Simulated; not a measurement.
# What PBE and CCSD(T) cost for CH4ISi

CH4ISi has 7 atoms, and is taken here with a charge of +1 and with spin multiplicity 1. A run at the CCSD(T)/def2-TZVPP level (179 basis functions) finished in 65 s, on 2 threads of an Arm Neoverse V2.

Neighbour distances: Si–I 2.71 Å, C–I 2.00 Å, I–H 1.71 Å, Si–H 1.47 Å. Single points, run with an electronic-structure code. Settings: def2-TZVPP (179 functions); core potential. Each one ran with 2 threads of an Arm Neoverse V2.
- PBE-D4: 2.4 s; energy −626.93454 hartree
- r²SCAN-D4: 4.2 s; energy −627.20164 hartree
- B3LYP-D4: 2.1 s; energy −627.26702 hartree
- PBE0-D4: 2.3 s; energy −626.97583 hartree, HOMO–LUMO gap 2.90 eV
- ωB97M-V: 12 s; energy −627.06100 hartree
- CCSD(T) (10 frozen orbitals): 65 s; energy −626.03558 hartree, correlation energy −0.81061 hartree

On like hardware and at like settings, r²SCAN-D4 took about 1.8 times as long as PBE-D4, ωB97M-V about 4.9 times and CCSD(T) about 27 times.

The CCSD(T) run was launched with `dft run in.yaml --threads 2 --pin off --events-out ev --progress --plain --max-ram 4352MiB`.

Times are wall-clock times, each measured once on a shared host, where other jobs can slow it. The program was a development build of December 2026, and later builds may differ in speed. Unless noted, its times include a search for a lower state from other starts. Results belong to these settings; their convergence is not shown here.
